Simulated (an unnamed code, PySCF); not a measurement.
Timings for C5H6FNS: CCSD(T) and more

C5H6FNS (SMILES CCc1sncc1F) has 14 atoms, and is taken here as neutral and with spin multiplicity 1. A run at the CCSD(T)/def2-SVP level (146 basis functions) finished in 38 s in the unnamed code, on 4 threads of an Arm Neoverse V1.

Neighbour distances include: N–S 1.63 Å, C–S 1.72 Å, C–F 1.34 Å, C–N 1.30 Å. NMR calculations, run with PySCF 2.14.0 (with in-house routines). Settings: density fitting. Hardware for each run: 1 thread of an Intel Xeon Platinum 8488C (Sapphire Rapids).

Method  Basis                     Mean C shielding (ppm)  Mean H shielding (ppm)  HOMO–LUMO gap (eV)  Notes
KT2     6-311G** (188 functions)  96.5                    29.05                   4.47
PBE0    pcSseg-1 (173 functions)  83.1                    28.67                   6.41                also field gradients
ωB97X   pcSseg-1 (173 functions)  85.1                    28.80                   10.71               also field gradients

No ratio to KT2/6-311G** is drawn for PBE0/pcSseg-1 or ωB97X/pcSseg-1, since the runs differ in settings.

Another geometry was used too. Neighbour distances include: N–S 1.68 Å, C–S 1.74 Å, C–F 1.34 Å, C–N 1.31 Å. Single points, run with the unnamed code. Each one ran with 4 threads of an Arm Neoverse V1.

Method   Basis                       Energy (hartree)  Correlation energy (hartree)  Wall time  Notes
MP2      def2-TZVPP (343 functions)  −745.80370        −1.43818                      12 s       12 frozen orbitals
CCSD(T)  def2-SVP (146 functions)    −745.06457        −1.24605                      38 s       12 frozen orbitals

No ratio is drawn from the two times, since the runs differ in settings.

Neighbour distances include: N–S 1.63 Å, C–S 1.72 Å, C–F 1.34 Å, C–N 1.30 Å. Single point, run with the unnamed code. Settings: def2-SVP (146 functions); no search from other starts. r²SCAN-D4 took 2.1 s on 4 threads of an Arm Neoverse V1. Result: energy −746.31084 hartree.

The CCSD(T)/def2-SVP run was launched with:
    dft run input.yaml --threads 4 --pin off --max-ram 7830MiB --events-out events.jsonl --progress --plain --runs-dir runs

Each time is the wall time of a single run on a host shared with other jobs, which makes it rough. The unnamed code was a development build of December 2026, and later builds may differ in speed. Unless noted, its times include a search for a lower state from other starts. The results hold for the settings shown, and need not be converged.
